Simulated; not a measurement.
# The cost of calculations on BeBH

BeBH has 3 atoms, and is taken here with a charge of +1 and with spin multiplicity 4, which need not be its ground state. A run at the CCSDT(Q)/cc-pVTZ level (74 basis functions) took 77 s, on 1 thread of an Intel Xeon at 2.7 GHz. Every run below took under five minutes.

Neighbour distances: Be–B 1.81 Å, B–H 1.19 Å. Single points, run with an electronic-structure code.

| Method | Basis | Energy (hartree) | Correlation energy (hartree) | Wall time | Hardware | Notes |
| --- | --- | --- | --- | --- | --- | --- |
| PBE | cc-pVTZ (74 functions) | −39.53413 | – | 12 s | 1 thread, Intel Xeon at 2.7 GHz | unrestricted |
| r²SCAN | cc-pVTZ (74 functions) | −39.58989 | – | 8.0 s | 1 thread, Intel Xeon at 2.7 GHz | unrestricted |
| HF | cc-pVTZ (74 functions) | −39.38414 | – | 1.5 s | 1 thread, Intel Xeon at 2.7 GHz | unrestricted |
| B3LYP | cc-pVTZ (74 functions) | −39.61244 | – | 5.5 s | 1 thread, Intel Xeon at 2.7 GHz | unrestricted |
| PBE0 | cc-pVTZ (74 functions) | −39.54396 | – | 2.7 s | 1 thread, Intel Xeon at 2.7 GHz | unrestricted |
| ωB97M-V | cc-pVTZ (74 functions) | −39.57404 | – | 11 s | 1 thread, Intel Xeon at 2.7 GHz | unrestricted |
| PBE-QIDH | cc-pVTZ (74 functions) | −39.52605 | – | 2.3 s | 1 thread, Intel Xeon at 2.7 GHz | 2 frozen orbitals; unrestricted |
| MP2 | def2-SVPD (40 functions) | −39.39478 | −0.05735 | 0.27 s | 1 thread, Intel Xeon at 2.7 GHz | 2 frozen orbitals; unrestricted; no search from other starts; density fitting |
| RPA@PBE | cc-pVTZ (74 functions) | −39.56713 | −0.20133 | 13 s | 1 thread, Intel Xeon at 2.7 GHz | 2 frozen orbitals; unrestricted |
| SC-NEVPT2(5,8) | def2-mTZVP (33 functions) | −39.43166 | – | 7.5 s | 1 thread, Intel Xeon at 2.7 GHz | frozen core; restricted open-shell |
| CCSD(T) | cc-pVTZ (74 functions) | −39.47549 | −0.09135 | 13 s | 1 thread, Intel Xeon at 2.7 GHz | 2 frozen orbitals; unrestricted |
| CCSD(T) | def2-QZVPP (123 functions) | −39.48022 | −0.09407 | 18 s | 4 threads, Arm Neoverse N1 | 2 frozen orbitals; unrestricted |
| CCSDT | STO-3G (11 functions) | −38.90675 | −0.05658 | 2.1 s | 1 thread, Intel Xeon at 2.7 GHz | 1 frozen orbital; unrestricted; also forces |
| CCSDT(Q) | cc-pVTZ (74 functions) | −39.47664 | −0.09250 | 77 s | 1 thread, Intel Xeon at 2.7 GHz | 2 frozen orbitals; unrestricted |
| full CI | cc-pVDZ (33 functions) | −39.45685 | – | 6.5 s | 1 thread, AMD EPYC 9B45 (Zen 5) | 2 frozen orbitals; restricted open-shell |

No ratio to PBE/cc-pVTZ is drawn for the higher levels, because of different hardware or settings or searches for a lower state. CCSDT(Q)/cc-pVTZ lies 1.15 millihartree below CCSD(T)/cc-pVTZ. The T1 diagnostic reaches 0.050, so coupled cluster is less dependable here than usual.

The CCSDT(Q)/cc-pVTZ run was launched with `dft run in.yaml --threads 1 --pin off --events-out ev --progress --plain --max-ram 2393MiB`.

Each time is the wall time of a single run on a host shared with other jobs, which makes it rough. The times of the program are those of a development build of December 2026. Unless noted, its times include a search for a lower state from other starts. Results belong to these settings; their convergence is not shown here.
